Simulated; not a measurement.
# How long does CCSD(T) take for CuH4O2Cl2?

CuH4O2Cl2 has 9 atoms, and is taken here with a charge of +1 and with spin multiplicity 3, which need not be its ground state. A run at the CCSD(T)/def2-SVP level (115 basis functions) needed 81 s, on 4 threads of an Arm Neoverse V1, building on an earlier run. Every run below took under five minutes.

Neighbour distances: Cu–Cl 2.23 Å, Cu–O 2.09 Å, O–H 0.98 to 1.00 Å. Single points, computed with an electronic-structure code. Settings: unrestricted; no search from other starts. Each run used 4 threads of an Arm Neoverse V1.

| Method | Basis | Energy (hartree) | Correlation energy (hartree) | Wall time | Notes |
| --- | --- | --- | --- | --- | --- |
| PBE-D4 | def2-TZVP (205 functions) | −2712.85666 | – | 6.0 s | started from an earlier run |
| HF | def2-TZVP (205 functions) | −2709.86568 | – | 20 s | started from an earlier run |
| PBE0-D4 | def2-TZVP (205 functions) | −2712.90141 | – | 28 s |  |
| CCSD(T) | def2-SVP (115 functions) | −2710.09596 | −0.96077 | 81 s | 21 frozen orbitals; started from an earlier run |

No ratio to PBE-D4/def2-TZVP is drawn for PBE0-D4/def2-TZVP or CCSD(T)/def2-SVP, since the runs differ in settings. The T1 diagnostic reaches 0.045, so coupled cluster is less dependable here than usual.

The CCSD(T)/def2-SVP run was launched with `dft run in.yaml --threads 4 --pin off --events-out ev --progress --plain --max-ram 4787MiB`.

Times are wall-clock times, each measured once on a shared host, where other jobs can slow it. The times of the program are those of a development build of December 2026. Results belong to these settings; their convergence is not shown here.
